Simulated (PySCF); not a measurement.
# The cost of calculations on C5H6O3S

C5H6O3S (SMILES CS(=O)c1ccc(O)o1) has 15 atoms, and is taken here as neutral and with spin multiplicity 1. An NMR calculation at the PBE0/pcseg-1 level (160 basis functions) took 34 s in PySCF, on 1 thread of an Arm Neoverse N1.

Neighbour distances include: S–O 1.46 Å, C–S 1.80 to 1.86 Å, C–O 1.34 to 1.37 Å, C–C 1.36 to 1.42 Å. NMR calculations, run with PySCF 2.14.0 (with in-house routines). Settings: density fitting. Hardware for each run: 1 thread of an Arm Neoverse N1.
- KT2 (pcSseg-1, 190 functions): 59 s; mean C shielding 76.3 ppm, mean H shielding 27.58 ppm, HOMO–LUMO gap 4.02 eV
- OLYP (pcSseg-1, 190 functions; continuum solvent, water): 34 s; mean C shielding 73.1 ppm, mean H shielding 27.30 ppm, HOMO–LUMO gap 4.06 eV
- PBE0 (pcseg-1, 160 functions; continuum solvent, chloroform): 34 s; mean C shielding 81.1 ppm, mean H shielding 27.40 ppm, HOMO–LUMO gap 6.03 eV

No ratio to KT2/pcSseg-1 is drawn for PBE0/pcseg-1, since the runs differ in settings.

Each time is the wall time of a single run on a shared host, where other jobs can slow it. Results belong to these settings; their convergence is not shown here.
